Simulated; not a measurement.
# GaAlBSiH4Cl: results and run times by method

GaAlBSiH4Cl has 9 atoms, and is taken here as neutral and with spin multiplicity 3, which need not be its ground state. A run at the PBE0/def2-TZVPD level (259 basis functions) needed 27 s, on 2 threads of an Intel Xeon Platinum 8375C (Ice Lake).

Neighbour distances include: Ga–Si 2.29 Å, Ga–Al 2.93 Å, Al–Cl 2.11 Å, B–Si 1.89 Å. Single point, run with an electronic-structure code. Settings: def2-TZVPD (259 functions); unrestricted. PBE0 took 27 s on 2 threads of an Intel Xeon Platinum 8375C (Ice Lake). Result: energy −2943.55156 hartree.

Another geometry was used too. Neighbour distances include: Ga–Si 2.29 Å, Ga–Al 2.94 Å, Al–Cl 2.11 Å, B–Si 1.90 Å. Single point, run with an electronic-structure code. Settings: def2-SVP (120 functions); unrestricted; no search from other starts. r²SCAN-D4 took 4.5 s on 2 threads of an Intel Xeon Platinum 8375C (Ice Lake). Result: energy −2943.51292 hartree.

The PBE0/def2-TZVPD run was launched with `dft run input.yaml --threads 2 --pin off --max-ram 4350MiB --events-out events.jsonl --progress --plain --runs-dir runs`.

Each time is the wall time of a single run on a shared host, where other jobs can slow it. The program was a development build of December 2026, and later builds may differ in speed. Unless noted, its times include a search for a lower state from other starts. The results hold for the settings shown, and need not be converged.
